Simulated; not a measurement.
BNSeF at 3 levels of theory: results, times and hardware

BNSeF (SMILES FB1N=[Se+]1) has 4 atoms, and is taken here with a charge of +1 and with spin multiplicity 1. A run at the CCSD(T)/def2-TZVPP level (141 basis functions) finished in 30 s, on 1 thread of an Arm Neoverse V1.

Neighbour distances: N–Se 1.77 Å, B–Se 1.96 Å, B–F 1.26 Å, B–N 1.42 Å. Single points, computed with an electronic-structure code. Each one ran with 1 thread of an Arm Neoverse V1.

Method   Basis                       Energy (hartree)  Correlation energy (hartree)  HOMO–LUMO gap (eV)  Wall time  Notes
PBE0     def2-TZVPD (171 functions)  −2580.26851       –                             3.13                7.8 s      also forces
CCSD(T)  def2-TZVPP (141 functions)  −2578.99817       −0.82579                      –                   30 s       12 frozen orbitals

No ratio is drawn from the two times, since the runs differ in settings.

Another geometry was used too. Neighbour distances: N–Se 1.72 Å, B–Se 1.98 Å, B–F 1.25 Å, B–N 1.38 Å. Single point, computed with an electronic-structure code. Settings: def2-SVP (74 functions); no search from other starts. r²SCAN-D4 took 1.7 s on 1 thread of an Arm Neoverse V1. Result: energy −2580.13554 hartree.

The CCSD(T)/def2-TZVPP run was launched with:
    dft run input.yaml --threads 1 --pin off --max-ram 2610MiB --events-out events.jsonl --progress --plain --runs-dir runs

Times are wall-clock times, each measured once on a shared host, where other jobs can slow it. The program was a development build of December 2026, and later builds may differ in speed. Unless noted, its times include a search for a lower state from other starts. The results hold for the settings shown, and need not be converged.
